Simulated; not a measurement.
# Timings for CdSnSe3: PBE and r²SCAN

The system is a crystal of composition CdSnSe3. A run at the r²SCAN level (10 atoms, 4×8×6 k mesh) took 1.9 min, on 1 thread of an Intel Xeon 6975P-C (Granite Rapids).

Starting cell: 10 atoms, space group Pmma, edges of 11.196, 3.888 and 6.358 Å, angles of 90°, 27.67 Å³ per atom. Relaxation of cell and atoms, computed with an electronic-structure code. Settings: plane waves to 420 eV with PAW; a 1×3×2 k mesh; no spin polarisation. PBE took 58 s on 1 thread of an Intel Xeon 6975P-C (Granite Rapids). Result: relaxed volume 30.31 Å³/atom, no gap.

Another cell: 10 atoms, space group Pmma, edges of 11.464, 4.124 and 6.646 Å, angles of 90°, 31.42 Å³ per atom. Single point with forces and stress, computed with an electronic-structure code. Settings: plane waves to 500 eV with PAW; a 4×8×6 k mesh; no spin polarisation. r²SCAN took 1.9 min on 1 thread of an Intel Xeon 6975P-C (Granite Rapids). Result: gap 0.13 eV, pressure −1.7 GPa, largest force 0.263 eV/Å.

The r²SCAN run was launched with `dft run input.yaml --threads 1 --pin off --max-ram 2560MiB --backend cpu --events-out ev --progress --plain --runs-dir out`.

Each time is the wall time of a single run on a shared host, where other jobs can slow it. The program was a development build of December 2026, and later builds may differ in speed. Gaps are read on the k mesh, which can miss the band edges. The 1×3×2 mesh is coarse, and a denser one would cost more. Results belong to these settings; their convergence is not shown here.
